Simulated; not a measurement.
# What PBEsol and HSE06 cost for Ge9Si7

The system is a periodic cell of composition Ge9Si7. A run at the HSE06+SOC level (128 atoms, 1×1×1 k mesh) needed 25 min, on one NVIDIA GB200 GPU and 8 threads of an Arm Neoverse V2.

Cell: 128 atoms, space group P1, edges of 15.720 Å, angles of 60°, 21.46 Å³ per atom. Single point with forces, populations and analysis of states, run with an electronic-structure code. Settings: plane waves to 420 eV with fully relativistic PAW; a 1×1×1 k mesh; noncollinear spin. HSE06+SOC took 25 min on one NVIDIA GB200 GPU and 8 threads of an Arm Neoverse V2. Result: gap 1.15 eV, largest force 0.140 eV/Å.

Starting cell: 128 atoms, space group P1, edges of 15.751 Å, angles of 60°, 21.59 Å³ per atom. Relaxation of the atoms and part of the cell, computed with an electronic-structure code. Further output: populations. Settings: plane waves to 420 eV with PAW; a 1×1×1 shifted k mesh; no spin polarisation. PBEsol took 6.7 s on one NVIDIA GB200 GPU and 8 threads of an Arm Neoverse V2. Result: relaxed volume 21.46 Å³/atom, gap 0.96 eV.

The HSE06+SOC run was launched with `dft run in.yaml --threads 8 --pin off --max-ram 118750MiB --runs-dir r --events-out ev --progress --plain --backend cuda --devices 0, --max-vram 170GiB`.

Times are wall-clock times, each measured once on a shared host, where other jobs can slow it. Other jobs may have used the GPU too. The times of the program are those of a development build of December 2026. With spin, its times can include a search for a lower state. Gaps are read on the k mesh, which can miss the band edges. Results belong to these settings; their convergence is not shown here.
